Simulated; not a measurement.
# C2H8FSi2 at 3 levels of theory: results, times and hardware

C2H8FSi2 (SMILES C1C[SiH2][F+][SiH2]1) has 13 atoms, and is taken here with a charge of +1 and with spin multiplicity 1. A run at the CCSD(T)/def2-SVP level (118 basis functions) needed 14 s, on 2 threads of an Arm Neoverse V1. Every run below took under a minute.

Neighbour distances include: Si–F 1.82 Å, Si–C 1.87 Å, C–C 1.56 Å, Si–H 1.47 to 1.48 Å. Single points, computed with an electronic-structure code. Each one ran with 2 threads of an Arm Neoverse V1.
- MP2 (def2-TZVPP, 289 functions; 13 frozen orbitals): 8.7 s; energy −758.43740 hartree, correlation energy −0.82145 hartree
- CCSD(T) (def2-SVP, 118 functions; 13 frozen orbitals): 14 s; energy −757.92547 hartree, correlation energy −0.72909 hartree

No cost ratio is given, since the runs differ in settings.

Another geometry was used too. Neighbour distances include: Si–F 1.84 Å, Si–C 1.90 Å, C–C 1.55 Å, Si–H 1.45 Å. Single point, run with an electronic-structure code. Settings: def2-SVP (118 functions); no search from other starts. r²SCAN-D4 took 3.3 s on 2 threads of an Arm Neoverse V1. Result: energy −759.17108 hartree.

The CCSD(T)/def2-SVP run was launched with `dft run input.yaml --threads 2 --pin off --max-ram 4350MiB --events-out events.jsonl --progress --plain --runs-dir runs`.

Times are wall-clock times, each measured once on a host shared with other jobs, which makes it rough. The times of the program are those of a development build of December 2026. Unless noted, its times include a search for a lower state from other starts. Results belong to these settings; their convergence is not shown here.
